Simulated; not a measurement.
# The cost of calculations on C2H4NSi

C2H4NSi has 8 atoms, and is taken here with a charge of −1 and with spin multiplicity 1. A run at the CCSD(T)/def2-TZVPPD level (227 basis functions) took 79 s, on 2 threads of an Arm Neoverse V2. Every run below took under five minutes.

Neighbour distances include: Si–C 1.92 Å, C–N 1.25 to 1.61 Å, C–C 1.44 Å, Si–H 1.54 Å. Single points, run with an electronic-structure code. Settings: def2-TZVPPD (227 functions). Each run used 2 threads of an Arm Neoverse V2.
- PBE-D4: 2.4 s; energy −422.52620 hartree
- r²SCAN-D4: 4.2 s; energy −422.72608 hartree
- B3LYP-D4: 3.0 s; energy −422.86753 hartree
- PBE0-D4: 2.7 s; energy −422.55330 hartree, HOMO–LUMO gap 3.78 eV
- ωB97M-V: 10 s; energy −422.75542 hartree
- CCSD(T) (8 frozen orbitals): 79 s; energy −422.10624 hartree, correlation energy −0.72677 hartree

At the same numerical settings on the same kind of machine, r²SCAN-D4 took about 1.8 times as long as PBE-D4, ωB97M-V about 4.2 times and CCSD(T) about 33 times.

The CCSD(T) run was launched with `dft run in.yaml --threads 2 --pin off --events-out ev --progress --plain --max-ram 4352MiB`.

Times are wall-clock times, each measured once on a host shared with other jobs, which makes it rough. The times of the program are those of a development build of December 2026. Unless noted, its times include a search for a lower state from other starts. Results belong to these settings; their convergence is not shown here.
